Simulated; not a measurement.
CAlNSe: results and run times by method

CAlNSe has 4 atoms, and is taken here as neutral and with spin multiplicity 1. A run at the CCSD(T)/def2-TZVPP level (152 basis functions) finished in 15 s, on 1 thread of an Arm Neoverse V1. Every run below took under a minute.

Neighbour distances: Al–Se 2.12 Å, Al–N 1.79 Å, C–N 1.19 Å. Single points, run with an electronic-structure code. Each one ran with 1 thread of an Arm Neoverse V1.

Method   Basis                       Energy (hartree)  Correlation energy (hartree)  HOMO–LUMO gap (eV)  Dipole (D)  Wall time  Notes
PBE0     def2-TZVPD (174 functions)  −2736.39696       –                             4.92                0.77        8.1 s      also forces
CCSD(T)  def2-TZVPP (152 functions)  −2734.85366       −0.68146                      –                   –           15 s       16 frozen orbitals

No ratio is drawn from the two times, since the runs differ in settings.

Another geometry was used too. Neighbour distances: Al–Se 2.18 Å, Al–N 1.82 Å, C–N 1.18 Å. Single point, run with an electronic-structure code. Settings: def2-SVP (78 functions); no search from other starts. r²SCAN-D4 took 2.1 s on 1 thread of an Arm Neoverse V1. Result: energy −2736.33583 hartree.

The CCSD(T)/def2-TZVPP run was launched with:
    dft run input.yaml --threads 1 --pin off --max-ram 2610MiB --events-out events.jsonl --progress --plain --runs-dir runs

Times are wall-clock times, each measured once on a shared host, where other jobs can slow it. The times of the program are those of a development build of December 2026. Unless noted, its times include a search for a lower state from other starts. Results belong to these settings; their convergence is not shown here.
